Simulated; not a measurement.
# Timings for CHBCl: HF and r²SCAN

CHBCl (SMILES [C]=[BH-]Cl) has 4 atoms, and is taken here with a charge of −1 and with spin multiplicity 1. A run at the r²SCAN-D4/def2-SVPD level (75 basis functions) needed 2.4 s, on 2 threads of an Intel Xeon at 2.5 GHz (Skylake/Cascade Lake). Every run below took under ten seconds.

Neighbour distances: B–Cl 1.89 Å, B–C 1.43 Å, B–H 1.21 Å. Single points, run with an electronic-structure code. Each run used 2 threads of an Intel Xeon at 2.5 GHz (Skylake/Cascade Lake).
- r²SCAN-D4 (def2-SVPD, 75 functions; no search from other starts): 2.4 s; energy −523.41420 hartree
- HF (STO-3G, 20 functions): 0.45 s; energy −516.68477 hartree

No cost ratio is given, since the runs differ in settings.

The r²SCAN-D4/def2-SVPD run was launched with `dft run input.yaml --threads 2 --pin off --max-ram 4350MiB --events-out events.jsonl --progress --plain --runs-dir runs`.

Times are wall-clock times, each measured once on a shared host, where other jobs can slow it. The times of the program are those of a development build of December 2026. Unless noted, its times include a search for a lower state from other starts. The results hold for the settings shown, and need not be converged.
